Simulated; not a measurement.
# C2H3BrS at 3 levels of theory: results, times and hardware

C2H3BrS (SMILES C=C(S)Br) has 7 atoms, and is taken here as neutral and with spin multiplicity 1. A run at the CCSD(T)/def2-TZVP level (165 basis functions) took 55 s, on 2 threads of an Arm Neoverse V1. Every run below took under a minute.

Neighbour distances include: C–Br 1.90 Å, C–S 1.76 Å, C–C 1.32 Å, S–H 1.33 Å. Single points, run with an electronic-structure code. Hardware for each run: 2 threads of an Arm Neoverse V1.

| Method | Basis | Energy (hartree) | HOMO–LUMO gap (eV) | Wall time | Notes |
| --- | --- | --- | --- | --- | --- |
| r²SCAN-D4 | def2-SVP (93 functions) | −3049.75573 | 4.96 | 1.7 s | no search from other starts |
| HF | STO-3G (40 functions) | −3014.34988 | – | 0.18 s |  |

No ratio is drawn from the two times, since the runs differ in settings.

Another geometry was used too. Neighbour distances include: C–Br 1.91 Å, C–S 1.77 Å, C–C 1.34 Å, S–H 1.36 Å. Single point, run with an electronic-structure code. Settings: def2-TZVP (165 functions). CCSD(T) (16 frozen orbitals) took 55 s on 2 threads of an Arm Neoverse V1. Result: energy −3048.26928 hartree, correlation energy −0.83644 hartree.

The CCSD(T)/def2-TZVP run was launched with `dft run input.yaml --threads 2 --pin off --max-ram 5220MiB --events-out events.jsonl --progress --plain --runs-dir runs`.

Each time is the wall time of a single run on a host shared with other jobs, which makes it rough. The times of the program are those of a development build of December 2026. Unless noted, its times include a search for a lower state from other starts. Results belong to these settings; their convergence is not shown here.
